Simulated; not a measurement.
How long does HSE06 take for InGa15N16?

The system is a supercell of composition InGa15N16 with a charge of −1 per cell. A run at the HSE06 level (32 atoms, 1×1×1 shifted k mesh) needed 2.2 min, on 8 threads of an Arm Neoverse V1, building on an earlier run.

Cell: 32 atoms, edges of 6.437, 6.437 and 10.487 Å, angles of 90°, 90° and 120°, 11.76 Å³ per atom. Single points with forces, computed with an electronic-structure code. Settings: a 1×1×1 shifted k mesh; spin-polarised; total moment held. Each run used 8 threads of an Arm Neoverse V1.

Method  Basis                         Gap (eV)  Largest force (eV/Å)  Net moment (μB)  Wall time  Notes
LDA     PAW (an earlier set), 420 eV  0.09      0.116                 1.00             6.2 s
PBE     PAW (an earlier set), 550 eV  0.13      0.018                 1.00             9.1 s
r²SCAN  PAW (an earlier set), 500 eV  0.19      0.102                 1.00             14 s
HSE06   PAW (an earlier set), 420 eV  0.66      0.117                 1.00             2.2 min    started from an earlier run; also populations, field gradients and analysis of states

No ratio to PBE is drawn for r²SCAN or HSE06, since the runs differ in settings. The gap is 0.57 eV wider with HSE06 than with LDA. At one k point in this cell, the results of HSE06 may be off.

The HSE06 run was launched with:
    dft run input.yaml --threads 8 --pin off --max-ram 19783MiB --backend cpu --events-out ev --progress --plain --runs-dir out

Each time is the wall time of a single run on a host shared with other jobs, which makes it rough. The times of the program are those of a development build of December 2026. With spin, its times can include a search for a lower state. Gaps lie between the cell's highest filled and lowest empty level on the k mesh. The 1×1×1 mesh is coarse, and a denser one would cost more. Results belong to these settings; their convergence is not shown here.
